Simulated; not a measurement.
What HF and r²SCAN cost for CH4BrSiSn

CH4BrSiSn has 8 atoms, and is taken here with a charge of +1 and with spin multiplicity 1. A run at the r²SCAN-D4/def2-SVP level (110 basis functions) took 2.6 s, on 2 threads of an Arm Neoverse V1. Every run below took under ten seconds.

Neighbour distances include: Sn–Br 2.51 Å, Sn–Si 2.83 Å, Si–C 1.91 Å, Si–H 1.49 Å. Single points, computed with an electronic-structure code. Each one ran with 2 threads of an Arm Neoverse V1.

Method     Basis                     Energy (hartree)  Wall time  Notes
r²SCAN-D4  def2-SVP (110 functions)  −3117.81444       2.6 s      no search from other starts; core potential
HF         STO-3G (63 functions)     −8833.17767       0.79 s

No cost ratio is given, since the runs differ in settings.

The r²SCAN-D4/def2-SVP run was launched with:
    dft run input.yaml --threads 2 --pin off --max-ram 4350MiB --events-out events.jsonl --progress --plain --runs-dir runs

Each time is the wall time of a single run on a shared host, where other jobs can slow it. The times of the program are those of a development build of December 2026. Unless noted, its times include a search for a lower state from other starts. Results belong to these settings; their convergence is not shown here.
